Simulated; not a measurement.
AgSn8O16: results and run times by method

The system is a supercell of composition AgSn8O16. A run at the HSE06 level (25 atoms, 1×1×1 shifted k mesh) finished in 49 s, on 8 threads of an Arm Neoverse V1, building on an earlier run. Every run below took under a minute.

Cell: 25 atoms, edges of 6.827, 6.827 and 6.476 Å, angles of 90°, 12.07 Å³ per atom. Single points with forces, run with an electronic-structure code. Settings: a 1×1×1 shifted k mesh; spin-polarised; total moment held. Each one ran with 8 threads of an Arm Neoverse V1.

Method  Basis                         Gap (eV)  Largest force (eV/Å)  Net moment (μB)  Wall time  Notes
PBE     PAW (an earlier set), 550 eV  0.10      0.030                 1.00             5.1 s
r²SCAN  PAW (an earlier set), 500 eV  0.17      0.235                 1.00             7.7 s
HSE06   PAW (an earlier set), 420 eV  0.70      0.399                 1.00             49 s       started from an earlier run; also populations, field gradients and analysis of states

No ratio to PBE is drawn for r²SCAN or HSE06, since the runs differ in settings. At one k point in this cell, the results of HSE06 may be off.

The HSE06 run was launched with:
    dft run input.yaml --threads 8 --pin off --max-ram 19783MiB --backend cpu --events-out ev --progress --plain --runs-dir out

Each time is the wall time of a single run on a shared host, where other jobs can slow it. The program was a development build of December 2026, and later builds may differ in speed. With spin, its times can include a search for a lower state. Gaps lie between the cell's highest filled and lowest empty level on the k mesh. The 1×1×1 mesh is coarse, and a denser one would cost more. Results belong to these settings; their convergence is not shown here.
